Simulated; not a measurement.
# How long does CCSD(T) take for MgBH2OF?

MgBH2OF has 6 atoms, and is taken here as neutral and with spin multiplicity 1. A run at the CCSD(T)/def2-TZVPP level (153 basis functions) finished in 38 s, on 2 threads of an Arm Neoverse V2. Every run below took under a minute.

Neighbour distances include: Mg–F 1.76 Å, Mg–B 2.28 Å, B–O 1.36 Å, O–H 0.96 Å. Single points, run with an electronic-structure code. Settings: def2-TZVPP (153 functions). Hardware for each run: 2 threads of an Arm Neoverse V2.

| Method | Energy (hartree) | Correlation energy (hartree) | HOMO–LUMO gap (eV) | Wall time | Notes |
| --- | --- | --- | --- | --- | --- |
| PBE-D4 | −401.02845 | – | – | 1.2 s |  |
| r²SCAN-D4 | −401.24265 | – | – | 2.8 s |  |
| B3LYP-D4 | −401.40283 | – | – | 1.6 s |  |
| PBE0-D4 | −401.04932 | – | 5.30 | 1.6 s |  |
| ωB97M-V | −401.29737 | – | – | 6.0 s |  |
| CCSD(T) | −400.76338 | −0.83382 | – | 38 s | 4 frozen orbitals |

On like hardware and at like settings, r²SCAN-D4 took about 2.3 times as long as PBE-D4, ωB97M-V about 5.0 times and CCSD(T) about 32 times.

The CCSD(T) run was launched with `dft run in.yaml --threads 2 --pin off --events-out ev --progress --plain --max-ram 4352MiB`.

Each time is the wall time of a single run on a shared host, where other jobs can slow it. The program was a development build of December 2026, and later builds may differ in speed. Unless noted, its times include a search for a lower state from other starts. Results belong to these settings; their convergence is not shown here.
